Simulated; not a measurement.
# The cost of calculations on CH5FSn

CH5FSn has 8 atoms, and is taken here as neutral and with spin multiplicity 3, which need not be its ground state. A run at the PBE0-D4/def2-TZVP level (142 basis functions) needed 7.0 s, on 4 threads of an Arm Neoverse V1. Every run below took under a minute.

Neighbour distances: Sn–F 1.96 Å, Sn–C 2.15 Å, Sn–H 1.72 Å, C–H 1.10 Å. Single points, computed with an electronic-structure code. Settings: def2-TZVP (142 functions); unrestricted; no search from other starts; core potential. Each run used 4 threads of an Arm Neoverse V1.
- PBE-D4 (started from an earlier run): 4.4 s; energy −354.95575 hartree
- r²SCAN-D4 (started from an earlier run): 11 s; energy −355.11741 hartree
- PBE0-D4: 7.0 s; energy −354.95602 hartree

No ratio to PBE-D4 is drawn for r²SCAN-D4 or PBE0-D4, because of different settings or a start from an earlier run.

The PBE0-D4 run was launched with `dft run in.yaml --threads 4 --pin off --events-out ev --progress --plain --max-ram 3916MiB`.

Times are wall-clock times, each measured once on a shared host, where other jobs can slow it. The times of the program are those of a development build of December 2026. The results hold for the settings shown, and need not be converged.
